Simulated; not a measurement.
# Ge2O4 at 8 levels of theory: results, times and hardware

Ge2O4 has 6 atoms, and is taken here with a charge of +1 and with spin multiplicity 2. A run at the CCSD(T)/def2-SVP level (120 basis functions) finished in 62 s, on 4 threads of an Arm Neoverse V2, building on an earlier run. Every run below took under five minutes.

Neighbour distances: Ge–O 1.69 to 2.06 Å, O–O 1.36 Å. Single points, run with an electronic-structure code. Settings: unrestricted; no search from other starts. Hardware for each run: 4 threads of an Arm Neoverse V2.

| Method | Basis | Energy (hartree) | Correlation energy (hartree) | Wall time | Notes |
| --- | --- | --- | --- | --- | --- |
| PBE-D4 | def2-TZVP (220 functions) | −4453.74787 | – | 4.3 s | started from an earlier run; also forces |
| r²SCAN-D4 | def2-TZVP (220 functions) | −4454.47991 | – | 9.0 s | started from an earlier run |
| HF | STO-3G (56 functions) | −4398.65550 | – | 0.40 s |  |
| LC-ωPBE | def2-TZVP (220 functions) | −4453.86951 | – | 6.0 s | started from an earlier run |
| PBE0-D4 | def2-TZVP (220 functions) | −4453.79710 | – | 10 s | started from an earlier run |
| r²SCAN0-D4 | def2-TZVP (220 functions) | −4454.36263 | – | 10 s | started from an earlier run |
| MP2 | def2-TZVP (220 functions) | −4451.25430 | −1.35274 | 7.5 s | 22 frozen orbitals; started from an earlier run |
| CCSD(T) | def2-SVP (120 functions) | −4450.16567 | −1.18471 | 62 s | 22 frozen orbitals; started from an earlier run |

No ratio to PBE-D4/def2-TZVP is drawn for the higher levels, since the runs differ in settings.

The CCSD(T)/def2-SVP run was launched with `dft run in.yaml --threads 4 --pin off --events-out ev --progress --plain --max-ram 4787MiB`.

Each time is the wall time of a single run on a host shared with other jobs, which makes it rough. The times of the program are those of a development build of December 2026. Results belong to these settings; their convergence is not shown here.
